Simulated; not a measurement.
# What PBE and CCSD(T) cost for C4H4N2

C4H4N2 (SMILES c1cncnc1) has 10 atoms, and is taken here as neutral and with spin multiplicity 3, which need not be its ground state. A run at the CCSD(T)/cc-pVDZ level (104 basis functions) needed 7.5 min, on 1 thread of an Arm Neoverse V1. Every run below took under ten minutes.

Neighbour distances: C–N 1.33 Å, C–C 1.38 Å, C–H 1.08 to 1.09 Å. Single points, run with an electronic-structure code. Settings: cc-pVDZ (104 functions); unrestricted. Each one ran with 1 thread of an Arm Neoverse V1.

| Method | Energy (hartree) | Correlation energy (hartree) | Wall time | Notes |
| --- | --- | --- | --- | --- |
| PBE | −263.88603 | – | 29 s |  |
| SVWN5 | −261.90570 | – | 15 s |  |
| r²SCAN | −264.06010 | – | 67 s |  |
| HF | −262.57964 | – | 30 s |  |
| B3LYP | −264.19335 | – | 33 s |  |
| PBE0 | −263.89033 | – | 34 s |  |
| ωB97M-V | −264.08379 | – | 5.2 min |  |
| MP2 | −263.32773 | −0.74809 | 27 s | 6 frozen orbitals |
| CCSD(T) | −263.42954 | −0.84991 | 7.5 min | 6 frozen orbitals |

No ratio to PBE is drawn for the higher levels, because of different settings or searches for a lower state. ⟨S²⟩ of the unrestricted determinant reaches 2.34, against 2.00 for a pure spin state. MP2 gives 88 % of the correlation energy of CCSD(T).

The CCSD(T) run was launched with `dft run job.yaml --threads 1 --pin off --max-ram 3480MiB --events-out events.jsonl --progress --plain --runs-dir runs`.

Each time is the wall time of a single run on a host shared with other jobs, which makes it rough. The times of the program are those of a development build of December 2026. Unless noted, its times include a search for a lower state from other starts. Results belong to these settings; their convergence is not shown here.
